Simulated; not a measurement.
# BeBHS: results and run times by method

BeBHS (SMILES [BeH][S]#B) has 4 atoms, and is taken here as neutral and with spin multiplicity 1. A run at the r²SCAN-D4/def2-SVP level (46 basis functions) took 2.1 s, on 1 thread of an Intel Xeon at 2.5 GHz (Skylake/Cascade Lake).

Neighbour distances: B–S 1.68 Å, Be–S 1.88 Å, Be–H 1.26 Å. Single points, computed with an electronic-structure code. Each run used 1 thread of an Intel Xeon at 2.5 GHz (Skylake/Cascade Lake).

| Method | Basis | Energy (hartree) | Wall time | Notes |
| --- | --- | --- | --- | --- |
| r²SCAN-D4 | def2-SVP (46 functions) | −438.08617 | 2.1 s | no search from other starts |
| HF | STO-3G (20 functions) | −432.48660 | 0.28 s |  |

No cost ratio is given, since the runs differ in settings.

The r²SCAN-D4/def2-SVP run was launched with `dft run input.yaml --threads 1 --pin off --max-ram 2610MiB --events-out events.jsonl --progress --plain --runs-dir runs`.

Times are wall-clock times, each measured once on a shared host, where other jobs can slow it. The program was a development build of December 2026, and later builds may differ in speed. Unless noted, its times include a search for a lower state from other starts. The results hold for the settings shown, and need not be converged.
